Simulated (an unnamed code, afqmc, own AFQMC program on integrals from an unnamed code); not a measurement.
# The cost of calculations on CH8HfNOSi

CH8HfNOSi has 13 atoms, and is taken here as neutral and with spin multiplicity 2. A run at the CCSD(T)/def2-TZVPP level (303 basis functions) took 33 s in the unnamed code, on one NVIDIA H100 GPU and 1 thread of an AMD EPYC 7R13 (Zen 3).

Neighbour distances include: Hf–O 1.96 Å, Hf–N 2.03 Å, Hf–C 2.23 Å, Si–O 1.66 Å. Single points, computed with the unnamed code. Settings: unrestricted; core potential. Each run used one NVIDIA H100 GPU and 1 thread of an AMD EPYC 7R13 (Zen 3).

| Method | Basis | Energy (hartree) | Correlation energy (hartree) | Wall time | Notes |
| --- | --- | --- | --- | --- | --- |
| PBE | def2-TZVP (218 functions) | −510.25116 | – | 3.2 s |  |
| r²SCAN | def2-TZVP (218 functions) | −510.49984 | – | 3.9 s |  |
| B3LYP | def2-TZVP (218 functions) | −510.64715 | – | 3.2 s |  |
| PBE0 | def2-TZVP (218 functions) | −510.25897 | – | 3.8 s |  |
| ωB97M-V | def2-TZVP (218 functions) | −510.41257 | – | 8.5 s |  |
| B2PLYP | def2-TZVP (218 functions) | −510.16633 | – | 4.5 s | 12 frozen orbitals |
| MP2 | def2-QZVPP (562 functions) | −509.40769 | −0.92111 | 8.0 s | 12 frozen orbitals |
| CCSD(T) | def2-TZVPP (303 functions) | −509.40724 | −0.93955 | 33 s | 12 frozen orbitals |

No ratio to PBE/def2-TZVP is drawn for the higher levels, because of different settings or searches for a lower state.

The geometry is the same as above. Single point, computed with afqmc (an in-house AFQMC program). Settings: def2-SVP (132 functions); unrestricted; 31 correlated electrons; integrals made beforehand. AFQMC/CISD (phaseless, with the CISD trial state; statistical error 0.96 millihartree) result: energy −508.89886 hartree.

The CCSD(T)/def2-TZVPP run was launched with `dft run in.yaml --threads 1 --pin off --events-out ev --progress --plain --max-ram 15360MiB --backend cuda --devices 0, --max-vram 18GiB`.

Times are wall-clock times, each measured once on a host shared with other jobs, which makes it rough. Other jobs may have used the GPU too. The times of the unnamed code are those of a development build of December 2026. Unless noted, its times include a search for a lower state from other starts. Results belong to these settings; their convergence is not shown here.
